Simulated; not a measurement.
# C5H5F2NO: results and run times by method

C5H5F2NO (SMILES C#CC(=O)NCC(F)F) has 14 atoms, and is taken here as neutral and with spin multiplicity 1. A run at the r²SCAN-D4/def2-SVP level (151 basis functions) needed 1.8 s, on 4 threads of an Arm Neoverse V2. Every run below took under ten seconds.

Neighbour distances include: C–F 1.35 to 1.36 Å, C–O 1.21 Å, C–N 1.36 to 1.44 Å, C–C 1.20 to 1.53 Å. Single points, run with an electronic-structure code. Hardware for each run: 4 threads of an Arm Neoverse V2.
- r²SCAN-D4 (def2-SVP, 151 functions; no search from other starts): 1.8 s; energy −522.48325 hartree
- HF (STO-3G, 50 functions): 0.18 s; energy −513.47720 hartree

No ratio is drawn from the two times, since the runs differ in settings.

The r²SCAN-D4/def2-SVP run was launched with `dft run input.yaml --threads 4 --pin off --max-ram 7830MiB --events-out events.jsonl --progress --plain --runs-dir runs`.

Times are wall-clock times, each measured once on a host shared with other jobs, which makes it rough. The times of the program are those of a development build of December 2026. Unless noted, its times include a search for a lower state from other starts. Results belong to these settings; their convergence is not shown here.
